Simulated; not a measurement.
The cost of calculations on C2H2SSi

C2H2SSi (SMILES [CH2]C1=[Si-]S1) has 6 atoms, and is taken here with a charge of −1 and with spin multiplicity 2. A run at the CCSD(T)/def2-SVPD level (107 basis functions) finished in 37 s, on 2 threads of an Intel Xeon at 2.5 GHz (Skylake/Cascade Lake). Every run below took under a minute.

Neighbour distances include: Si–S 2.37 Å, C–S 1.82 Å, Si–C 1.87 Å, C–C 1.36 Å. Single points, run with an electronic-structure code. Settings: unrestricted. Hardware for each run: 2 threads of an Intel Xeon at 2.5 GHz (Skylake/Cascade Lake).

Method   Basis                        Energy (hartree)  Correlation energy (hartree)  Wall time  Notes
PBE0     def2-TZVPD (181 functions)   −764.78169        –                             17 s       also forces
MP2      def2-TZVPPD (207 functions)  −763.96675        −0.59151                      24 s       12 frozen orbitals
CCSD(T)  def2-SVPD (107 functions)    −763.62110        −0.56153                      37 s       12 frozen orbitals

No ratio to PBE0/def2-TZVPD is drawn for MP2/def2-TZVPPD or CCSD(T)/def2-SVPD, since the runs differ in settings. The highest filled level lies above zero in at least one run, where the extra charge is then held only by the finite basis.

Another geometry was used too. Neighbour distances include: Si–S 2.41 Å, C–S 1.78 Å, Si–C 1.83 Å, C–C 1.34 Å. Single point, computed with an electronic-structure code. Settings: def2-SVPD (107 functions); unrestricted; no search from other starts. r²SCAN-D4 took 5.7 s on 2 threads of an Intel Xeon at 2.5 GHz (Skylake/Cascade Lake). Result: energy −764.72605 hartree.

The highest filled level lies above zero in at least one run, where the extra charge is then held only by the finite basis.

The CCSD(T)/def2-SVPD run was launched with:
    dft run input.yaml --threads 2 --pin off --max-ram 4350MiB --events-out events.jsonl --progress --plain --runs-dir runs

Each time is the wall time of a single run on a host shared with other jobs, which makes it rough. The program was a development build of December 2026, and later builds may differ in speed. Unless noted, its times include a search for a lower state from other starts. Results belong to these settings; their convergence is not shown here.
